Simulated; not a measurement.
# CH8Si2Sn at 2 levels of theory: results, times and hardware

CH8Si2Sn (SMILES C[SiH]=[SnH][SiH3]) has 12 atoms, and is taken here as neutral and with spin multiplicity 1. A run at the r²SCAN-D4/def2-SVP level (116 basis functions) took 1.2 s, on 2 threads of an Intel Xeon 6975P-C (Granite Rapids). Every run below took under ten seconds.

Neighbour distances include: Sn–Si 2.51 to 2.60 Å, Si–C 1.90 Å, Sn–H 1.76 Å, Si–H 1.46 to 1.48 Å. Single points, computed with an electronic-structure code. Each run used 2 threads of an Intel Xeon 6975P-C (Granite Rapids).

| Method | Basis | Energy (hartree) | Wall time | Notes |
| --- | --- | --- | --- | --- |
| r²SCAN-D4 | def2-SVP (116 functions) | −835.93369 | 1.2 s | no search from other starts; core potential |
| HF | STO-3G (58 functions) | −6576.50440 | 0.38 s |  |

No ratio is drawn from the two times, since the runs differ in settings.

The r²SCAN-D4/def2-SVP run was launched with `dft run input.yaml --threads 2 --pin off --max-ram 4350MiB --events-out events.jsonl --progress --plain --runs-dir runs`.

Times are wall-clock times, each measured once on a host shared with other jobs, which makes it rough. The times of the program are those of a development build of December 2026. Unless noted, its times include a search for a lower state from other starts. The results hold for the settings shown, and need not be converged.
